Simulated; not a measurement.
# How long does HSE06 take for KO3Br?

The system is a crystal of composition KO3Br. A run at the HSE06 level (5 atoms, 4×4×4 k mesh) needed 16 s, on one NVIDIA H100 GPU and 2 threads of an AMD EPYC 7R13 (Zen 3). Every run below took under a minute.

Cell: 5 atoms, space group R3m, edges of 4.405 Å, angles of 85°, 16.91 Å³ per atom. Single point with forces, stress and bands on a path, computed with an electronic-structure code. Settings: plane waves to 420 eV with PAW; a 4×4×4 k mesh; no spin polarisation. HSE06 took 16 s on one NVIDIA H100 GPU and 2 threads of an AMD EPYC 7R13 (Zen 3). Result: gap 5.20 eV, pressure −0.9 GPa, largest force 0.757 eV/Å.

The forces show that the atoms are well away from equilibrium.

Starting cell: 5 atoms, space group R3m, edges of 4.394 Å, angles of 85.1°, 16.79 Å³ per atom. Relaxation of cell and atoms, run with an electronic-structure code. Settings: plane waves to 420 eV with PAW; a 6×6×6 k mesh; no spin polarisation. PBE took 47 s on 1 thread of an Arm Neoverse V2. Result: relaxed volume 18.57 Å³/atom, gap 3.95 eV.

Times are wall-clock times, each measured once on a shared host, where other jobs can slow it. Other jobs may have used the GPU too. The program was a development build of December 2026, and later builds may differ in speed. Gaps are read on the k mesh, which can miss the band edges. Results belong to these settings; their convergence is not shown here.
